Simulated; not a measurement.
# C2H8AlNSi: results and run times by method

C2H8AlNSi has 13 atoms, and is taken here as neutral and with spin multiplicity 1. A run at the CCSD(T)/def2-TZVPP level (289 basis functions) needed 59 s, on 4 threads of an Intel Xeon 6975P-C (Granite Rapids). Every run below took under a minute.

Neighbour distances include: Si–N 1.74 Å, Al–N 1.98 Å, Si–C 1.83 Å, Al–C 1.96 Å. Single points, computed with an electronic-structure code. Hardware for each run: 4 threads of an Intel Xeon 6975P-C (Granite Rapids).

| Method | Basis | Energy (hartree) | Correlation energy (hartree) | HOMO–LUMO gap (eV) | Dipole (D) | Wall time | Notes |
| --- | --- | --- | --- | --- | --- | --- | --- |
| LDA | def2-TZVPP (289 functions) | −664.28461 | – | 3.57 | – | 1.1 s |  |
| BLYP-D4 | def2-TZVPP (289 functions) | −667.66899 | – | 3.62 | – | 1.6 s |  |
| B97M-V | def2-TZVPP (289 functions) | −667.58134 | – | 4.07 | – | 5.5 s |  |
| r²SCAN-D4 | def2-TZVPP (289 functions) | −667.58089 | – | 4.10 | 3.75 | 3.3 s | also forces |
| HSE06-D4 | def2-TZVPP (289 functions) | −667.29903 | – | 4.82 | – | 2.5 s |  |
| PBE0-D4 | def2-TZVPP (289 functions) | −667.32033 | – | 5.59 | – | 2.5 s |  |
| ωB97X-V | def2-TZVPP (289 functions) | −667.58986 | – | 9.88 | – | 5.5 s |  |
| B2PLYP | def2-TZVPP (289 functions) | −667.35262 | – | – | – | 4.2 s | 13 frozen orbitals |
| MP2 | def2-QZVPP (551 functions) | −666.53296 | −0.80774 | – | – | 18 s | 13 frozen orbitals |
| RPA@PBE | def2-TZVPP (289 functions) | −666.94866 | −1.30926 | – | – | 4.5 s | 13 frozen orbitals |
| CCSD(T) | def2-TZVPP (289 functions) | −666.54462 | −0.84241 | – | – | 59 s | 13 frozen orbitals |

On like hardware and at like settings, B2PLYP/def2-TZVPP took about 4.0 times as long as LDA/def2-TZVPP, RPA@PBE/def2-TZVPP about 4.2 times and CCSD(T)/def2-TZVPP about 56 times. No ratio to LDA/def2-TZVPP is drawn for r²SCAN-D4/def2-TZVPP or MP2/def2-QZVPP, since the runs differ in settings.

Times are wall-clock times, each measured once on a shared host, where other jobs can slow it. The times of the program are those of a development build of December 2026. Unless noted, its times include a search for a lower state from other starts. The results hold for the settings shown, and need not be converged.
